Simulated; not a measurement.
# The cost of calculations on CHClGaSi

CHClGaSi (SMILES [CH]1[Si][Cl]->[Ga]1) has 5 atoms, and is taken here as neutral and with spin multiplicity 2. A run at the CCSD(T)/def2-SVP level (87 basis functions) finished in 17 s, on 1 thread of an Intel Xeon 6975P-C (Granite Rapids).

Neighbour distances include: Ga–Cl 2.52 Å, Ga–C 1.95 Å, Si–Cl 2.30 Å, Si–C 1.75 Å. Single points, run with an electronic-structure code. Settings: unrestricted. Hardware for each run: 1 thread of an Intel Xeon 6975P-C (Granite Rapids).
- PBE0 (def2-TZVPD, 189 functions; also forces): 14 s; energy −2712.69284 hartree, dipole 1.51 D
- MP2 (def2-TZVPP, 177 functions; 20 frozen orbitals): 33 s; energy −2710.78512 hartree, correlation energy −0.64861 hartree
- CCSD(T) (def2-SVP, 87 functions; 20 frozen orbitals): 17 s; energy −2710.16612 hartree, correlation energy −0.58160 hartree

No ratio to PBE0/def2-TZVPD is drawn for MP2/def2-TZVPP or CCSD(T)/def2-SVP, since the runs differ in settings.

The CCSD(T)/def2-SVP run was launched with `dft run input.yaml --threads 1 --pin off --max-ram 2610MiB --events-out events.jsonl --progress --plain --runs-dir runs`.

Times are wall-clock times, each measured once on a shared host, where other jobs can slow it. The program was a development build of December 2026, and later builds may differ in speed. Unless noted, its times include a search for a lower state from other starts. Results belong to these settings; their convergence is not shown here.
